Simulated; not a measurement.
# The cost of calculations on CH7NSi2

CH7NSi2 has 11 atoms, and is taken here with a charge of +1 and with spin multiplicity 2. A run at the B2GP-PLYP/x2c-TZVPPall level (244 basis functions) finished in 42 s, on 2 threads of an AMD EPYC 7B13 (Zen 3). Every run below took under a minute.

Neighbour distances include: Si–N 1.73 Å, Si–C 1.83 to 1.86 Å, C–N 1.51 Å, Si–H 1.48 to 1.49 Å. Single points, computed with an electronic-structure code. Settings: unrestricted. Hardware for each run: 2 threads of an AMD EPYC 7B13 (Zen 3).

| Method | Basis | Energy (hartree) | Wall time | Notes |
| --- | --- | --- | --- | --- |
| PBE0 | pcseg-2 (226 functions) | −675.38706 | 32 s |  |
| B2GP-PLYP | x2c-TZVPPall (244 functions) | −676.56197 | 42 s | 12 frozen orbitals; also forces |

No cost ratio is given, since the runs differ in settings.

The B2GP-PLYP/x2c-TZVPPall run was launched with `dft run in.yaml --threads 2 --pin off --events-out ev --progress --plain --max-ram 4352MiB`.

Times are wall-clock times, each measured once on a host shared with other jobs, which makes it rough. The times of the program are those of a development build of December 2026. Unless noted, its times include a search for a lower state from other starts. The results hold for the settings shown, and need not be converged.
